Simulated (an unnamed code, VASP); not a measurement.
PdAu2: results and run times by method

The system is a crystal of composition PdAu2. A run at the PBE0 level (6 atoms, 3×3×3 k mesh) needed 41 min in VASP, with 1 MPI rank on an Intel Xeon 6975P-C (Granite Rapids).

Starting cell: 6 atoms, space group I4/mcm, edges of 5.164, 5.183 and 5.183 Å, angles of 104.4°, 119.9° and 60.1°, 17.38 Å³ per atom. Relaxation of the atoms, run with the unnamed code. Further output: DOS, Bader charges, populations and fields on a grid. Settings: plane waves to 420 eV with PAW; a 6×6×6 k mesh; no spin polarisation; started from an earlier run; PBE. Result: no gap.

The cell is the same as at the start above. Single point with forces and stress, run with VASP 6.6.1. Settings: plane waves to 400 eV with PAW (Au, Pd); a 3×3×3 k mesh; no spin polarisation. PBE0 took 41 min with 1 MPI rank on an Intel Xeon 6975P-C (Granite Rapids). Result: no gap, pressure 4.0 GPa, largest force 0.505 eV/Å.

The forces show that the atoms are well away from equilibrium. The time of PBE0 includes a first step with PBE, which took 13 s.

Each step of the PBE0 run was launched with:
    mpirun -np 1 vasp_std > vasp.out

Each time is the wall time of a single run on a host shared with other jobs, which makes it rough. The unnamed code was a development build of December 2026. The 3×3×3 mesh is coarse, and a denser one would cost more. Results belong to these settings; their convergence is not shown here.
